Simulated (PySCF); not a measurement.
C5H5F2La: results and run times by method

C5H5F2La has 13 atoms, and is taken here as neutral and with spin multiplicity 1. A run at the TPSSh level (156 basis functions) took 17 s in PySCF, on 4 threads of an Intel Xeon at 2.7 GHz, building on an earlier run. Every run below took under a minute.

Neighbour distances: La–F 2.14 Å, La–C 2.83 to 2.85 Å, C–C 1.41 to 1.42 Å, C–H 1.09 Å. Single points with forces, computed with PySCF 2.14.0. Settings: La lcecp-1-SVP with ECP46, C def2-SVP, H def2-SVP, F def2-SVP (156 functions); density fitting; started from an earlier run. Each one ran with 4 threads of an Intel Xeon at 2.7 GHz.

Method  Energy (hartree)  HOMO–LUMO gap (eV)  Dipole (D)  Wall time
BLYP    −424.57079        3.02                1.40        12 s
TPSSh   −424.73384        4.15                1.50        17 s

No ratio is drawn from the two times, because of a start from an earlier run.

The TPSSh run was launched with:
    OMP_NUM_THREADS=4 python run.py

Times are wall-clock times, each measured once on a host shared with other jobs, which makes it rough. Results belong to these settings; their convergence is not shown here.
